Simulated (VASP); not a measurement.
# How long does r²SCAN take for Hf3Cu4Si6?

The system is a crystal of composition Hf3Cu4Si6. A relaxation of cell and atoms at the r²SCAN level (13 atoms, 5×5×5 k mesh) finished in 2.8 h in VASP, with 1 MPI rank on an Intel Xeon.

Starting cell: 13 atoms, space group I4/mmm, edges of 3.744, 3.744 and 14.380 Å, angles of 82.5°, 82.5° and 90°, 15.24 Å³ per atom. Relaxation of cell and atoms, computed with VASP 6.6.1. Settings: plane waves to 660 eV with PAW (Cu, Hf_pv, Si); a 5×5×5 k mesh; no spin polarisation. r²SCAN took 2.8 h with 1 MPI rank on an Intel Xeon. Result: relaxed volume 14.61 Å³/atom, no gap.

The time of r²SCAN includes a first relaxation with PBE, which took 44 min.

Another cell: 13 atoms, space group I4/mmm, edges of 3.779, 3.779 and 14.513 Å, angles of 82.5°, 82.5° and 90°, 15.67 Å³ per atom. Single point with forces and stress, run with VASP 6.6.1. Settings: plane waves to 600 eV with PAW (Cu, Hf_pv, Si); an 8×8×8 k mesh; no spin polarisation. PBEsol took 19 min with 1 MPI rank on an AMD EPYC (Zen 5). Result: no gap, pressure −10.7 GPa, largest force 0.239 eV/Å.

Each step of the r²SCAN run was launched with `mpirun -np 1 vasp_std > vasp.out`.

Times are wall-clock times, each measured once on a shared host, where other jobs can slow it. Results belong to these settings; their convergence is not shown here.
